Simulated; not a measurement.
# What PBE and PBE0 cost for In9P9H26

In9P9H26 has 44 atoms, and is taken here as neutral and with spin multiplicity 1. A run at the PBE0-D4/def2-SVP level (526 basis functions) finished in 21 s, on one NVIDIA H100 GPU and 2 threads of an AMD EPYC 7R13 (Zen 3), building on an earlier run. Every run below took under a minute.

Neighbour distances: In–P 2.53 to 2.69 Å, In–H 1.73 to 1.75 Å, P–H 1.43 to 1.44 Å. Single points, run with an electronic-structure code. Settings: def2-SVP (526 functions); no search from other starts; density fitting; core potential; started from an earlier run. Each one ran with one NVIDIA H100 GPU and 2 threads of an AMD EPYC 7R13 (Zen 3).

| Method | Energy (hartree) | HOMO–LUMO gap (eV) | Dipole (D) | Wall time | Notes |
| --- | --- | --- | --- | --- | --- |
| PBE-D4 | −4796.90342 | 3.18 | – | 8.0 s |  |
| r²SCAN-D4 | −4798.73984 | 3.58 | 10.12 | 18 s | also forces |
| PBE0-D4 | −4797.21945 | 4.84 | – | 21 s |  |

No ratio to PBE-D4 is drawn for r²SCAN-D4 or PBE0-D4, because of different settings or a start from an earlier run.

The PBE0-D4 run was launched with `dft run in.yaml --threads 2 --pin off --events-out ev --progress --plain --max-ram 32768MiB --backend cuda --devices 0, --max-vram 18GiB`.

Each time is the wall time of a single run on a shared host, where other jobs can slow it. Other jobs may have used the GPU too. The times of the program are those of a development build of December 2026. The results hold for the settings shown, and need not be converged.
